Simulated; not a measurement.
# The cost of calculations on C4H7BCl2O

C4H7BCl2O (SMILES CC(=O)C(C)B(Cl)Cl) has 15 atoms, and is taken here as neutral and with spin multiplicity 3, which need not be its ground state. A run at the PBE0/def2-SVPD level (233 basis functions) took 14 s, on 4 threads of an Arm Neoverse V1. Every run below took under a minute.

Neighbour distances include: B–Cl 1.75 to 1.77 Å, C–O 1.21 Å, C–C 1.51 to 1.55 Å, B–C 1.58 Å. Single point, computed with an electronic-structure code. Settings: def2-SVPD (233 functions); unrestricted. PBE0 took 14 s on 4 threads of an Arm Neoverse V1. Result: energy −1176.02664 hartree.

Another geometry was used too. Neighbour distances include: B–Cl 1.71 to 1.72 Å, C–O 1.20 Å, C–C 1.50 to 1.54 Å, B–C 1.60 Å. Single point, computed with an electronic-structure code. Settings: def2-SVP (155 functions); unrestricted; no search from other starts. r²SCAN-D4 took 5.4 s on 4 threads of an Arm Neoverse V1. Result: energy −1176.39925 hartree.

The PBE0/def2-SVPD run was launched with `dft run input.yaml --threads 4 --pin off --max-ram 7830MiB --events-out events.jsonl --progress --plain --runs-dir runs`.

Times are wall-clock times, each measured once on a host shared with other jobs, which makes it rough. The times of the program are those of a development build of December 2026. Unless noted, its times include a search for a lower state from other starts. Results belong to these settings; their convergence is not shown here.
